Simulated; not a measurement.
# The cost of calculations on EuGe2

The system is a crystal of composition EuGe2. A run at the r²SCAN level (3 atoms, 10×10×8 k mesh) needed 54 s, on 2 threads of an Arm Neoverse V2. Every run below took under a minute.

Cell: 3 atoms, space group P6/mmm, edges of 4.415, 4.415 and 4.217 Å, angles of 90°, 90° and 120°, 23.73 Å³ per atom. Single points with forces, stress and populations, computed with an electronic-structure code. Settings: a 10×10×8 k mesh; spin-polarised. Each one ran with 2 threads of an Arm Neoverse V2.

| Method | Basis | Gap (eV) | Pressure (GPa) | Net moment (μB) | Wall time | Notes |
| --- | --- | --- | --- | --- | --- | --- |
| PBE | PAW, 420 eV | none | 0.0 | 6.87 | 18 s |  |
| r²SCAN | PAW, 500 eV | none | −0.9 | 6.90 | 54 s | also fields on a grid |

No cost ratio is given, since the runs differ in settings.

The r²SCAN run was launched with `dft run input.yaml --threads 2 --pin off --max-ram 2662MiB --backend cpu --events-out ev --progress --plain --runs-dir out`.

Times are wall-clock times, each measured once on a shared host, where other jobs can slow it. The times of the program are those of a development build of December 2026. With spin, its times can include a search for a lower state. Results belong to these settings; their convergence is not shown here.
